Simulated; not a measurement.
# How long does HSE06 take for Hf31AlO64?

The system is a supercell of composition Hf31AlO64 with a charge of −1 per cell. A run at the HSE06 level (96 atoms, 1×1×1 k mesh) finished in 22 s, on one NVIDIA H100 GPU and 4 threads of an AMD EPYC 7R13 (Zen 3), building on an earlier run.

Cell: 96 atoms, edges of 10.589, 11.438 and 10.203 Å, angles of 90°, 90° and 62.4°, 11.41 Å³ per atom. Single points with forces, run with an electronic-structure code. Settings: no spin polarisation. Each run used one NVIDIA H100 GPU and 4 threads of an AMD EPYC 7R13 (Zen 3).

| Method | Basis | k mesh | Gap (eV) | Largest force (eV/Å) | Wall time | Notes |
| --- | --- | --- | --- | --- | --- | --- |
| PBE | PAW (an earlier set), 420 eV | 2×2×2 shifted | 4.45 | 0.039 | 14 s | started from an earlier run; also populations and analysis of states |
| r²SCAN | PAW (an earlier set), 500 eV | 1×1×1 | 4.91 | 0.157 | 5.2 s |  |
| HSE06 | PAW (an earlier set), 420 eV | 1×1×1 | 6.07 | 0.202 | 22 s | started from an earlier run; also populations and analysis of states |

No ratio to PBE is drawn for r²SCAN or HSE06, since the runs differ in settings.

Each time is the wall time of a single run on a shared host, where other jobs can slow it. Other jobs may have used the GPU too. The times of the program are those of a development build of December 2026. Gaps lie between the cell's highest filled and lowest empty level on the k mesh. Results belong to these settings; their convergence is not shown here.
